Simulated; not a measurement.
# CH2BeBrF at 2 levels of theory: results, times and hardware

CH2BeBrF (SMILES [F][Be][CH2]Br) has 6 atoms, and is taken here as neutral and with spin multiplicity 1. A run at the CCSD(T)/def2-TZVPP level (157 basis functions) finished in 3.4 min, on 1 thread of an AMD EPYC (Zen 3). Every run below took under five minutes.

Neighbour distances: C–Br 2.00 Å, Be–F 1.39 Å, Be–C 1.67 Å, C–H 1.10 Å. Single points, run with an electronic-structure code. Each run used 1 thread of an AMD EPYC (Zen 3).
- PBE0 (def2-TZVPD, 174 functions; also forces): 19 s; energy −2727.73251 hartree, HOMO–LUMO gap 6.73 eV, dipole 2.06 D
- CCSD(T) (def2-TZVPP, 157 functions; 11 frozen orbitals): 3.4 min; energy −2726.48567 hartree, correlation energy −0.81378 hartree

No cost ratio is given, since the runs differ in settings.

The CCSD(T)/def2-TZVPP run was launched with `dft run input.yaml --threads 1 --pin off --max-ram 2610MiB --events-out events.jsonl --progress --plain --runs-dir runs`.

Times are wall-clock times, each measured once on a host shared with other jobs, which makes it rough. The program was a development build of December 2026, and later builds may differ in speed. Unless noted, its times include a search for a lower state from other starts. Results belong to these settings; their convergence is not shown here.
